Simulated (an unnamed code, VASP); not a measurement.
# InP: results and run times by method

The system is a crystal of composition InP. A relaxation of cell and atoms at the r²SCAN+rVV10 level (4 atoms, 6×6×6 k mesh) finished in 79 s in the unnamed code, on 2 threads of an Arm Neoverse V1.

Starting cell: 4 atoms, space group Cmcm, edges of 6.214, 6.214 and 3.799 Å, angles of 90°, 90° and 144.9°, 21.06 Å³ per atom. Relaxation of cell and atoms, computed with the unnamed code. Settings: plane waves to 500 eV with PAW; a 6×6×6 k mesh; no spin polarisation. r²SCAN+rVV10 took 79 s on 2 threads of an Arm Neoverse V1. Result: relaxed volume 21.75 Å³/atom, no gap.

Starting cell: 4 atoms, space group Cmcm, edges of 5.986, 5.986 and 4.174 Å, angles of 90°, 90° and 136.8°, 25.61 Å³ per atom. Relaxation of cell and atoms, run with VASP 6.6.1. Settings: plane waves to 600 eV with PAW (In_d, P); a 4×4×4 k mesh; no spin polarisation; PBE with 1 MPI rank on an Intel Xeon Platinum 8259CL (Cascade Lake). Result: relaxed volume 22.54 Å³/atom, no gap.

The r²SCAN+rVV10 run was launched with `dft run input.yaml --threads 2 --pin off --max-ram 2211MiB --backend cpu --events-out ev --progress --plain --runs-dir out`.

Times are wall-clock times, each measured once on a shared host, where other jobs can slow it. The times of the unnamed code are those of a development build of December 2026. Results belong to these settings; their convergence is not shown here.
